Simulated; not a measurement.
The cost of calculations on C8H16

C8H16 has 24 atoms, and is taken here with a charge of +1 and with spin multiplicity 2. A run at the CCSD(T)/def2-TZVPP level (472 basis functions) needed 5.9 min, on one NVIDIA H100 GPU and 4 threads of an AMD EPYC 7R13 (Zen 3). Every run below took under ten minutes.

Neighbour distances: C–C 1.33 to 1.53 Å, C–H 1.08 to 1.10 Å. Single points, run with an electronic-structure code. Settings: unrestricted. Each one ran with one NVIDIA H100 GPU and 4 threads of an AMD EPYC 7R13 (Zen 3).

Method     Basis                       Energy (hartree)  Correlation energy (hartree)  Wall time  Notes
PBE-D4     def2-TZVPP (472 functions)  −313.83126        –                             12 s
r²SCAN-D4  def2-TZVPP (472 functions)  −314.07191        –                             10 s
B3LYP-D4   def2-TZVPP (472 functions)  −314.30748        –                             9.5 s
PBE0-D4    def2-TZVPP (472 functions)  −313.88541        –                             9.0 s
ωB97M-V    def2-TZVPP (472 functions)  −314.07833        –                             12 s
B2PLYP     def2-TZVPP (472 functions)  −313.95058        –                             8.5 s      8 frozen orbitals
MP2        def2-QZVPP (936 functions)  −313.50311        −1.40974                      21 s       8 frozen orbitals
CCSD(T)    def2-TZVPP (472 functions)  −313.55362        −1.47491                      5.9 min    8 frozen orbitals

No ratio to PBE-D4/def2-TZVPP is drawn for the higher levels, because of different settings or searches for a lower state.

The CCSD(T)/def2-TZVPP run was launched with:
    dft run in.yaml --threads 4 --pin off --events-out ev --progress --plain --max-ram 66560MiB --backend cuda --devices 0, --max-vram 37GiB

Each time is the wall time of a single run on a shared host, where other jobs can slow it. Other jobs may have used the GPU too. The program was a development build of December 2026, and later builds may differ in speed. Unless noted, its times include a search for a lower state from other starts. The results hold for the settings shown, and need not be converged.
